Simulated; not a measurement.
# What PBE0 and CCSD(T) cost for CH2FLiOTe

CH2FLiOTe has 7 atoms, and is taken here as neutral and with spin multiplicity 1. A run at the CCSD(T)/def2-SVP level (87 basis functions) took 26 s, on 1 thread of an Intel Xeon at 2.5 GHz (Skylake/Cascade Lake). Every run below took under a minute.

Neighbour distances include: C–Te 2.08 Å, Li–Te 2.63 Å, C–O 1.24 Å, Li–F 1.70 Å. No bond of normal length joins CHFLiOTe and H, which come within 1.11 Å. Single points, run with an electronic-structure code. Settings: core potential. Each one ran with 1 thread of an Intel Xeon at 2.5 GHz (Skylake/Cascade Lake).

| Method | Basis | Energy (hartree) | Correlation energy (hartree) | HOMO–LUMO gap (eV) | Dipole (D) | Wall time | Notes |
| --- | --- | --- | --- | --- | --- | --- | --- |
| PBE0 | def2-TZVPD (211 functions) | −489.87250 | – | 4.78 | 2.71 | 24 s | also forces |
| MP2 | def2-TZVPP (190 functions) | −489.12152 | −1.17036 | – | – | 17 s | 7 frozen orbitals |
| CCSD(T) | def2-SVP (87 functions) | −488.35653 | −0.68505 | – | – | 26 s | 7 frozen orbitals |

No ratio to PBE0/def2-TZVPD is drawn for MP2/def2-TZVPP or CCSD(T)/def2-SVP, since the runs differ in settings.

The CCSD(T)/def2-SVP run was launched with `dft run input.yaml --threads 1 --pin off --max-ram 2610MiB --events-out events.jsonl --progress --plain --runs-dir runs`.

Each time is the wall time of a single run on a host shared with other jobs, which makes it rough. The program was a development build of December 2026, and later builds may differ in speed. Unless noted, its times include a search for a lower state from other starts. Results belong to these settings; their convergence is not shown here.
